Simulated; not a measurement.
C2H2Zn: results and run times by method

C2H2Zn has 5 atoms, and is taken here as neutral and with spin multiplicity 1. A run at the CCSD(T)/def2-TZVPP level (154 basis functions) took 12 s, on 2 threads of an Intel Xeon 6975P-C (Granite Rapids). Every run below took under a minute.

Neighbour distances: Zn–C 2.08 Å, C–C 1.31 Å, C–H 1.09 to 1.10 Å. Single points, run with an electronic-structure code. Settings: def2-TZVPP (154 functions). Each one ran with 2 threads of an Intel Xeon 6975P-C (Granite Rapids).

Method     Energy (hartree)  Correlation energy (hartree)  HOMO–LUMO gap (eV)  Wall time  Notes
PBE-D4     −1856.34363       –                             –                   1.1 s
r²SCAN-D4  −1856.64042       –                             –                   1.7 s
B3LYP-D4   −1856.77068       –                             –                   1.2 s
PBE0-D4    −1856.35620       –                             3.18                1.2 s
ωB97M-V    −1856.56600       –                             –                   3.3 s
CCSD(T)    −1855.40730       −0.82127                      –                   12 s       11 frozen orbitals

On like hardware and at like settings, r²SCAN-D4 took about 1.4 times as long as PBE-D4, ωB97M-V about 2.8 times and CCSD(T) about 10 times.

The CCSD(T) run was launched with:
    dft run in.yaml --threads 2 --pin off --events-out ev --progress --plain --max-ram 4352MiB

Each time is the wall time of a single run on a shared host, where other jobs can slow it. The times of the program are those of a development build of December 2026. Unless noted, its times include a search for a lower state from other starts. Results belong to these settings; their convergence is not shown here.
